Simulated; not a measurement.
# What HF and r²SCAN cost for CH3LiSi3

CH3LiSi3 has 8 atoms, and is taken here as neutral and with spin multiplicity 1. A run at the r²SCAN-D4/def2-SVP level (92 basis functions) finished in 3.9 s, on 1 thread of an Arm Neoverse V2. Every run below took under ten seconds.

Neighbour distances include: Si–Si 2.20 to 2.27 Å, Si–C 1.91 to 1.99 Å, Li–Si 2.62 Å, Li–C 2.36 Å. Single points, run with an electronic-structure code. Each one ran with 1 thread of an Arm Neoverse V2.

| Method | Basis | Energy (hartree) | Wall time | Notes |
| --- | --- | --- | --- | --- |
| r²SCAN-D4 | def2-SVP (92 functions) | −915.30003 | 3.9 s | no search from other starts |
| HF | STO-3G (40 functions) | −903.04788 | 0.52 s |  |

No cost ratio is given, since the runs differ in settings.

The r²SCAN-D4/def2-SVP run was launched with `dft run input.yaml --threads 1 --pin off --max-ram 2610MiB --events-out events.jsonl --progress --plain --runs-dir runs`.

Each time is the wall time of a single run on a host shared with other jobs, which makes it rough. The times of the program are those of a development build of December 2026. Unless noted, its times include a search for a lower state from other starts. The results hold for the settings shown, and need not be converged.
